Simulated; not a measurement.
# C8H19BO2 at 3 levels of theory: results, times and hardware

C8H19BO2 has 30 atoms, and is taken here with a charge of −1 and with spin multiplicity 2. A run at the PBE0-D4/def2-TZVP level (455 basis functions) finished in 54 s, on 4 threads of an Arm Neoverse V1. Every run below took under five minutes.

Neighbour distances include: B–O 1.37 Å, C–C 1.52 to 1.53 Å, B–C 1.57 Å, O–H 0.96 Å. Single points, run with an electronic-structure code. Settings: def2-TZVP (455 functions); unrestricted; no search from other starts. Hardware for each run: 4 threads of an Arm Neoverse V1.
- PBE-D4 (started from an earlier run): 23 s; energy −491.22090 hartree
- PBE0-D4: 54 s; energy −491.27576 hartree
- r²SCAN0-D4 (started from an earlier run): 84 s; energy −491.51055 hartree

No ratio to PBE-D4 is drawn for PBE0-D4 or r²SCAN0-D4, because of different settings or a start from an earlier run. The highest filled level lies above zero in at least one run, where the extra charge is then held only by the finite basis.

The PBE0-D4 run was launched with `dft run in.yaml --threads 4 --pin off --events-out ev --progress --plain --max-ram 6963MiB`.

Each time is the wall time of a single run on a shared host, where other jobs can slow it. The times of the program are those of a development build of December 2026. The results hold for the settings shown, and need not be converged.
